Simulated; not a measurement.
# Pd4H3: results and run times by method

Pd4H3 has 7 atoms, and is taken here as neutral and with spin multiplicity 2. A run at the RPA@PBE/def2-TZVP level (178 basis functions) finished in 17 s, on 4 threads of an Intel Xeon Platinum 8259CL (Cascade Lake), building on an earlier run. Every run below took under five minutes.

Neighbour distances: Pd–Pd 2.68 to 2.87 Å, Pd–H 1.56 to 1.67 Å. Single points, computed with an electronic-structure code. Settings: unrestricted; no search from other starts. Hardware for each run: 4 threads of an Intel Xeon Platinum 8259CL (Cascade Lake).

| Method | Basis | Energy (hartree) | Correlation energy (hartree) | Dipole (D) | Wall time | Notes |
| --- | --- | --- | --- | --- | --- | --- |
| LDA | def2-TZVP (178 functions) | −512.62338 | – | – | 5.5 s | core potential; started from an earlier run |
| PBE-D4 | def2-TZVP (178 functions) | −513.59323 | – | 1.66 | 8.5 s | core potential; started from an earlier run; also forces |
| r²SCAN-D4 | def2-TZVP (178 functions) | −513.66995 | – | – | 16 s | core potential; started from an earlier run |
| HF | STO-3G (111 functions) | −19559.05718 | – | – | 63 s |  |
| B3LYP-D4 | def2-TZVP (178 functions) | −513.66754 | – | – | 16 s | core potential; started from an earlier run |
| BHLYP-D4 | def2-TZVP (178 functions) | −512.96954 | – | – | 38 s | core potential; started from an earlier run |
| PBE0-D4 | def2-TZVP (178 functions) | −513.42251 | – | – | 23 s | core potential; started from an earlier run |
| MP2 | def2-TZVP (178 functions) | −511.86098 | −2.02705 | – | 19 s | no frozen orbitals; core potential; started from an earlier run |
| RPA@PBE | def2-TZVP (178 functions) | −512.47015 | −2.82032 | – | 17 s | no frozen orbitals; core potential; started from an earlier run |

No ratio to PBE-D4/def2-TZVP is drawn for the higher levels, since the runs differ in settings. ⟨S²⟩ of the unrestricted determinant reaches 5.12, against 0.75 for a pure spin state.

The RPA@PBE/def2-TZVP run was launched with `dft run in.yaml --threads 4 --pin off --events-out ev --progress --plain --max-ram 8704MiB`.

Each time is the wall time of a single run on a shared host, where other jobs can slow it. The program was a development build of December 2026, and later builds may differ in speed. The results hold for the settings shown, and need not be converged.
